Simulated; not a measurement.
# C4H5FO at 8 levels of theory: results, times and hardware

C4H5FO (SMILES OC(F)C1C=C1) has 11 atoms, and is taken here as neutral and with spin multiplicity 1. A run at the CCSD(T)/def2-TZVPP level (256 basis functions) took 1.9 min, on 4 threads of an Intel Xeon Platinum 8488C (Sapphire Rapids). Every run below took under five minutes.

Neighbour distances include: C–F 1.38 Å, C–O 1.38 Å, C–C 1.29 to 1.51 Å, O–H 0.96 Å. Single points, computed with an electronic-structure code. Hardware for each run: 4 threads of an Intel Xeon Platinum 8488C (Sapphire Rapids).

| Method | Basis | Energy (hartree) | Correlation energy (hartree) | HOMO–LUMO gap (eV) | Dipole (D) | Wall time | Notes |
| --- | --- | --- | --- | --- | --- | --- | --- |
| PBE-D4 | def2-TZVPP (256 functions) | −330.17319 | – | 5.06 | 2.31 | 2.1 s | also forces |
| r²SCAN-D4 | def2-TZVPP (256 functions) | −330.37128 | – | 5.51 | 2.39 | 2.9 s | also forces |
| B3LYP-D4 | def2-TZVPP (256 functions) | −330.55507 | – | 6.90 | 2.42 | 3.1 s | also forces |
| PBE0-D4 | def2-TZVPP (256 functions) | −330.18562 | – | 7.36 | – | 2.2 s |  |
| ωB97X-V | def2-TZVPP (256 functions) | −330.43971 | – | 12.03 | – | 5.0 s |  |
| B2PLYP | def2-TZVPP (256 functions) | −330.29817 | – | – | – | 4.6 s | 6 frozen orbitals |
| MP2 | def2-QZVPP (492 functions) | −329.94781 | −1.21314 | – | – | 19 s | 6 frozen orbitals |
| CCSD(T) | def2-TZVPP (256 functions) | −329.92101 | −1.20069 | – | – | 1.9 min | 6 frozen orbitals |

With matching settings and hardware, r²SCAN-D4/def2-TZVPP took about 1.4 times as long as PBE-D4/def2-TZVPP, and B3LYP-D4/def2-TZVPP about 1.5 times. No ratio to PBE-D4/def2-TZVPP is drawn for the other higher levels, since the runs differ in settings.

The CCSD(T)/def2-TZVPP run was launched with `dft run in.yaml --threads 4 --pin off --events-out ev --progress --plain --max-ram 10444MiB`.

Each time is the wall time of a single run on a host shared with other jobs, which makes it rough. The times of the program are those of a development build of December 2026. Unless noted, its times include a search for a lower state from other starts. Results belong to these settings; their convergence is not shown here.
